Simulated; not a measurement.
Timings for C18H18LaN3O6: PBE, RPA@PBE and more

C18H18LaN3O6 has 46 atoms, and is taken here as neutral and with spin multiplicity 1. A run at the RPA@PBE/def2-SVP level (500 basis functions) needed 14 s, on one NVIDIA H100 GPU and 2 threads of an AMD EPYC 7R13 (Zen 3), building on an earlier run.

Neighbour distances include: La–O 2.43 Å, La–C 3.50 Å, C–O 1.27 Å, C–N 1.18 Å. Single points, run with an electronic-structure code. Settings: no search from other starts; core potential; started from an earlier run. Each run used one NVIDIA H100 GPU and 2 threads of an AMD EPYC 7R13 (Zen 3).

Method     Basis                      Energy (hartree)  Correlation energy (hartree)  HOMO–LUMO gap (eV)  Dipole (D)  Wall time  Notes
PBE-D4     def2-TZVP (985 functions)  −1343.25833       –                             3.11                –           9.5 s      density fitting
B97M-V     def2-TZVP (985 functions)  −1344.62115       –                             3.54                –           13 s       density fitting
r²SCAN-D4  def2-TZVP (985 functions)  −1344.05863       –                             3.46                0.04        18 s       density fitting; also forces
B3LYP-D4   def2-TZVP (985 functions)  −1344.83390       –                             4.65                –           7.5 s      density fitting
PBE0-D4    def2-TZVP (985 functions)  −1343.25540       –                             5.05                –           8.5 s      density fitting
MP2        def2-SVP (500 functions)   −1339.19638       −4.08291                      –                   –           7.5 s      27 frozen orbitals
RPA@PBE    def2-SVP (500 functions)   −1341.12645       −6.29171                      –                   –           14 s       27 frozen orbitals

No ratio to PBE-D4/def2-TZVP is drawn for the higher levels, because of different settings or a start from an earlier run.

The RPA@PBE/def2-SVP run was launched with:
    dft run in.yaml --threads 2 --pin off --events-out ev --progress --plain --max-ram 32768MiB --backend cuda --devices 0, --max-vram 18GiB

Each time is the wall time of a single run on a shared host, where other jobs can slow it. Other jobs may have used the GPU too. The program was a development build of December 2026, and later builds may differ in speed. The results hold for the settings shown, and need not be converged.
